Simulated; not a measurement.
# What r²SCAN and CCSD(T) cost for C5H4F3NO

C5H4F3NO (SMILES Nc1coc(C(F)(F)F)c1) has 14 atoms, and is taken here as neutral and with spin multiplicity 1. A run at the CCSD(T)/def2-SVP level (160 basis functions) finished in 2.9 min, on 2 threads of an Arm Neoverse V2.

Neighbour distances include: C–F 1.34 Å, C–O 1.34 to 1.37 Å, C–N 1.39 Å, C–C 1.37 to 1.49 Å. Single points, computed with an electronic-structure code. Hardware for each run: 2 threads of an Arm Neoverse V2.
- MP2 (def2-TZVPP, 366 functions; 10 frozen orbitals): 27 s; energy −621.49101 hartree, correlation energy −1.96425 hartree
- CCSD(T) (def2-SVP, 160 functions; 10 frozen orbitals): 2.9 min; energy −620.41446 hartree, correlation energy −1.62893 hartree

No cost ratio is given, since the runs differ in settings.

Another geometry was used too. Neighbour distances include: C–F 1.34 Å, C–O 1.34 to 1.35 Å, C–N 1.38 Å, C–C 1.37 to 1.49 Å. Single point, run with an electronic-structure code. Settings: def2-SVP (160 functions); no search from other starts. r²SCAN-D4 took 4.5 s on 2 threads of an Arm Neoverse V2. Result: energy −621.66170 hartree, HOMO–LUMO gap 4.15 eV.

The CCSD(T)/def2-SVP run was launched with `dft run input.yaml --threads 2 --pin off --max-ram 5220MiB --events-out events.jsonl --progress --plain --runs-dir runs`.

Times are wall-clock times, each measured once on a shared host, where other jobs can slow it. The times of the program are those of a development build of December 2026. Unless noted, its times include a search for a lower state from other starts. The results hold for the settings shown, and need not be converged.
